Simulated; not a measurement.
CHPSnTe: results and run times by method

CHPSnTe has 5 atoms, and is taken here as neutral and with spin multiplicity 1. A run at the r²SCAN-D4/def2-SVP level (89 basis functions) needed 2.9 s, on 1 thread of an Arm Neoverse V2. Every run below took under ten seconds.

Neighbour distances include: Sn–Te 2.69 Å, C–Te 2.17 Å, Sn–C 2.13 Å, C–P 1.67 Å. Single points, computed with an electronic-structure code. Each one ran with 1 thread of an Arm Neoverse V2.

Method     Basis                    Energy (hartree)  Wall time  Notes
r²SCAN-D4  def2-SVP (89 functions)  −862.35735        2.9 s      no search from other starts; core potential
HF         STO-3G (69 functions)    −12885.27698      1.7 s

No ratio is drawn from the two times, since the runs differ in settings.

The r²SCAN-D4/def2-SVP run was launched with:
    dft run input.yaml --threads 1 --pin off --max-ram 2610MiB --events-out events.jsonl --progress --plain --runs-dir runs

Each time is the wall time of a single run on a host shared with other jobs, which makes it rough. The times of the program are those of a development build of December 2026. Unless noted, its times include a search for a lower state from other starts. The results hold for the settings shown, and need not be converged.
